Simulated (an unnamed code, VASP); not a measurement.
CdI2 at 6 levels of theory: results, times and hardware

The system is a slab of composition CdI2. A run at the HSE06 level (3 atoms, 6×6×1 k mesh) finished in 44 s in the unnamed code, on one NVIDIA H100 GPU and 2 threads of an AMD EPYC 7R13 (Zen 3).

Cell: 3 atoms, edges of 4.290, 4.290 and 30.573 Å, angles of 90°, 90° and 120°. Single points with forces, stress and bands on a path, run with the unnamed code. Settings: no spin polarisation.

Method  Basis        k mesh   Gap (eV)  Largest force (eV/Å)  Wall time  Hardware                                            Notes
PBE     PAW, 420 eV  12×12×1  2.50      0.101                 12 s       2 threads, AMD EPYC 7R13 (Zen 3)                    also fields on a grid
r²SCAN  PAW, 500 eV  12×12×1  2.95      0.003                 20 s       2 threads, AMD EPYC 7R13 (Zen 3)
HF      PAW, 420 eV  6×6×1    9.60      0.430                 86 s       1 × NVIDIA H100 + 2 threads, AMD EPYC 7R13 (Zen 3)
HSE06   PAW, 420 eV  6×6×1    3.48      0.049                 44 s       1 × NVIDIA H100 + 2 threads, AMD EPYC 7R13 (Zen 3)  also fields on a grid
PBE0    PAW, 420 eV  6×6×1    4.18      0.058                 1.7 min    1 × NVIDIA H100 + 2 threads, AMD EPYC 7R13 (Zen 3)

No ratio to PBE is drawn for r²SCAN, HSE06 or PBE0, since the runs differ in hardware or settings.

Another structure of this composition, at the start: 3 atoms, edges of 4.329, 4.329 and 30.573 Å, angles of 90°, 90° and 120°. Relaxations of the atoms and part of the cell, computed with the unnamed code. Further output: fields on a grid. Settings: a 6×6×1 k mesh; no spin polarisation. Hardware for each run: one NVIDIA H100 GPU and 2 threads of an AMD EPYC 7R13 (Zen 3).

Method  Basis        Gap (eV)  Wall time
LDA     PAW, 420 eV  2.34      18 s
r²SCAN  PAW, 500 eV  2.96      21 s

No ratio is drawn from the two times, since the runs differ in settings.

Cell: 3 atoms, edges of 4.290, 4.290 and 30.573 Å, angles of 90°, 90° and 120°. Single points with forces and stress, computed with VASP 6.6.1. Settings: no spin polarisation. Hardware for each run: 1 MPI rank on an Intel Xeon.

Method  Basis                k mesh   Gap (eV)  Largest force (eV/Å)
PBE     PAW (Cd, I), 400 eV  12×12×1  2.49      0.120
r²SCAN  PAW (Cd, I), 440 eV  6×6×1    2.95      0.017
HSE06   PAW (Cd, I), 400 eV  6×6×1    3.48      0.037

The starting cell is the same as just above. Relaxation of the atoms and part of the cell, run with the unnamed code. Further output: fields on a grid. Settings: plane waves to 420 eV with PAW; a 6×6×1 k mesh; no spin polarisation. HSE06 took 3.0 min on one NVIDIA H100 GPU and 2 threads of an AMD EPYC 7R13 (Zen 3). Result: gap 3.50 eV.

Each step of the HSE06 (VASP) run was launched with:
    mpirun -np 1 vasp_std > vasp.out

Times are wall-clock times, each measured once on a shared host, where other jobs can slow it. Other jobs may have used the GPU too. The times of the unnamed code are those of a development build of December 2026. Gaps lie between the cell's highest filled and lowest empty level on the k mesh. Results belong to these settings; their convergence is not shown here.
